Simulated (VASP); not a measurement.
CsTl at 2 levels of theory: results, times and hardware

The system is a crystal of composition CsTl. A run at the r²SCAN level (2 atoms, 9×9×9 k mesh) needed 2.3 min in VASP, with 1 MPI rank on an Intel Xeon Platinum 8488C (Sapphire Rapids). Every run below took under five minutes.

Starting cell: 2 atoms, space group Fm-3m, edges of 5.805 Å, angles of 60°, 69.17 Å³ per atom. Relaxation of cell and atoms, run with VASP 6.6.1. Settings: plane waves to 500 eV with PAW (Cs_sv, Tl_d); a 5×5×5 k mesh; no spin polarisation. PBE took 54 s with 1 MPI rank on an Intel Xeon Platinum 8559C (Emerald Rapids). Result: relaxed volume 64.75 Å³/atom, no gap.

Another cell: 2 atoms, space group Fm-3m, edges of 4.789 Å, angles of 60°, 38.82 Å³ per atom. Single point, computed with VASP 6.6.1. Settings: plane waves to 550 eV with PAW (Cs_sv, Tl_d); a 9×9×9 k mesh; no spin polarisation. r²SCAN took 2.3 min with 1 MPI rank on an Intel Xeon Platinum 8488C (Sapphire Rapids). Result: no gap, pressure 8.0 GPa.

The time of r²SCAN includes a first step with PBE, which took 42 s.

Each step of the r²SCAN run was launched with:
    mpirun -np 1 vasp_std > vasp.out

Each time is the wall time of a single run on a shared host, where other jobs can slow it. Results belong to these settings; their convergence is not shown here.
